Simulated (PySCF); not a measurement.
# Timings for C6H9Cl: LDA and PBE0

C6H9Cl (SMILES ClC1=CCCCC1) has 16 atoms, and is taken here as neutral and with spin multiplicity 1. An NMR calculation at the PBE0/pcSseg-1 level (171 basis functions) needed 67 s in PySCF, on 1 thread of an Intel Xeon at 2.5 GHz. Every run below took under five minutes.

Neighbour distances: C–Cl 1.74 Å, C–C 1.32 to 1.53 Å, C–H 1.08 to 1.10 Å. NMR calculations, run with PySCF 2.14.0 (with in-house routines). Settings: pcSseg-1 (171 functions); density fitting. Each one ran with 1 thread of an Intel Xeon at 2.5 GHz.

| Method | Mean C shielding (ppm) | Mean H shielding (ppm) | HOMO–LUMO gap (eV) | Wall time | Notes |
| --- | --- | --- | --- | --- | --- |
| LDA | 114.7 | 28.69 | 5.03 | 30 s | continuum solvent, tetrahydrofuran |
| PBE0 | 120.7 | 29.33 | 7.18 | 67 s | also field gradients |

No ratio is drawn from the two times, since the runs differ in settings.

Each time is the wall time of a single run on a host shared with other jobs, which makes it rough. Results belong to these settings; their convergence is not shown here.
